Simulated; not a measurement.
# The cost of calculations on C7H10O

C7H10O (SMILES CC1=C(C)OCC=C1) has 18 atoms, and is taken here as neutral and with spin multiplicity 1. A run at the CCSD(T)/def2-SVP level (162 basis functions) finished in 58 s, on 4 threads of an Arm Neoverse V1. Every run below took under a minute.

Neighbour distances: C–O 1.36 to 1.43 Å, C–C 1.35 to 1.50 Å, C–H 1.09 to 1.11 Å. Single points, run with an electronic-structure code. Hardware for each run: 4 threads of an Arm Neoverse V1.

| Method | Basis | Energy (hartree) | Correlation energy (hartree) | Wall time | Notes |
| --- | --- | --- | --- | --- | --- |
| MP2 | def2-TZVPP (388 functions) | −347.23365 | −1.38528 | 14 s | 8 frozen orbitals |
| CCSD(T) | def2-SVP (162 functions) | −346.70850 | −1.24421 | 58 s | 8 frozen orbitals |

No ratio is drawn from the two times, since the runs differ in settings.

Another geometry was used too. Neighbour distances: C–O 1.37 to 1.42 Å, C–C 1.33 to 1.50 Å, C–H 1.08 to 1.11 Å. Single point, run with an electronic-structure code. Settings: def2-SVP (162 functions); no search from other starts. r²SCAN-D4 took 2.5 s on 4 threads of an Arm Neoverse V1. Result: energy −347.49046 hartree.

The CCSD(T)/def2-SVP run was launched with `dft run input.yaml --threads 4 --pin off --max-ram 7830MiB --events-out events.jsonl --progress --plain --runs-dir runs`.

Times are wall-clock times, each measured once on a shared host, where other jobs can slow it. The program was a development build of December 2026, and later builds may differ in speed. Unless noted, its times include a search for a lower state from other starts. The results hold for the settings shown, and need not be converged.
